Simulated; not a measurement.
# Timings for C8H5NO2Os: PBE, B3LYP and more

C8H5NO2Os has 17 atoms, and is taken here with a charge of +1 and with spin multiplicity 2. A run at the B3LYP-D4/def2-TZVP level (411 basis functions) finished in 3.7 s, on one NVIDIA H100 GPU and 2 threads of an AMD EPYC 7R13 (Zen 3), building on an earlier run. Every run below took under a minute.

Neighbour distances include: Os–C 1.89 to 2.32 Å, C–O 1.16 Å, C–N 1.18 Å, C–C 1.43 to 1.45 Å. Single points, run with an electronic-structure code. Settings: def2-TZVP (411 functions); unrestricted; no search from other starts; density fitting; core potential. Each run used one NVIDIA H100 GPU and 2 threads of an AMD EPYC 7R13 (Zen 3).

| Method | Energy (hartree) | Wall time | Notes |
| --- | --- | --- | --- |
| PBE-D4 | −603.22687 | 5.5 s | started from an earlier run |
| revPBE-D4 | −603.76112 | 3.5 s | started from an earlier run |
| r²SCAN-D4 | −603.52756 | 6.5 s | started from an earlier run |
| B3LYP-D4 | −603.78656 | 3.7 s | started from an earlier run |
| HSE06-D4 | −603.12889 | 7.0 s | started from an earlier run |
| PBE0-D4 | −603.15502 | 11 s |  |

No ratio to PBE-D4 is drawn for the higher levels, because of different settings or a start from an earlier run.

The B3LYP-D4 run was launched with `dft run in.yaml --threads 2 --pin off --events-out ev --progress --plain --max-ram 22528MiB --backend cuda --devices 0, --max-vram 18GiB`.

Times are wall-clock times, each measured once on a shared host, where other jobs can slow it. Other jobs may have used the GPU too. The program was a development build of December 2026, and later builds may differ in speed. Results belong to these settings; their convergence is not shown here.
